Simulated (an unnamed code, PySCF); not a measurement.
# C4H10O2 at 3 levels of theory: results, times and hardware

C4H10O2 (SMILES CCOC(C)O) has 16 atoms, and is taken here as neutral and with spin multiplicity 1.

Neighbour distances: C–O 1.40 to 1.42 Å, C–C 1.52 to 1.53 Å, O–H 0.97 Å, C–H 1.09 to 1.10 Å. Single points, computed with the unnamed code. Each one ran with 2 threads of an Arm Neoverse V2.
- r²SCAN-D4 (def2-SVP, 134 functions; no search from other starts): 2.8 s; energy −308.48229 hartree
- HF (STO-3G, 40 functions): 0.20 s; energy −303.13747 hartree

No ratio is drawn from the two times, since the runs differ in settings.

Another geometry was used too. Neighbour distances: C–O 1.39 to 1.41 Å, C–C 1.52 to 1.53 Å, O–H 0.96 Å, C–H 1.09 to 1.10 Å. NMR calculation, computed with PySCF 2.14.0 (with in-house routines). Settings: pcSseg-1 (152 functions); density fitting; PBE0. Result: mean C shielding 133.9 ppm, mean H shielding 29.64 ppm, HOMO–LUMO gap 8.97 eV.

The r²SCAN-D4/def2-SVP run was launched with `dft run input.yaml --threads 2 --pin off --max-ram 4350MiB --events-out events.jsonl --progress --plain --runs-dir runs`.

Times are wall-clock times, each measured once on a shared host, where other jobs can slow it. The unnamed code was a development build of December 2026, and later builds may differ in speed. Unless noted, its times include a search for a lower state from other starts. Results belong to these settings; their convergence is not shown here.
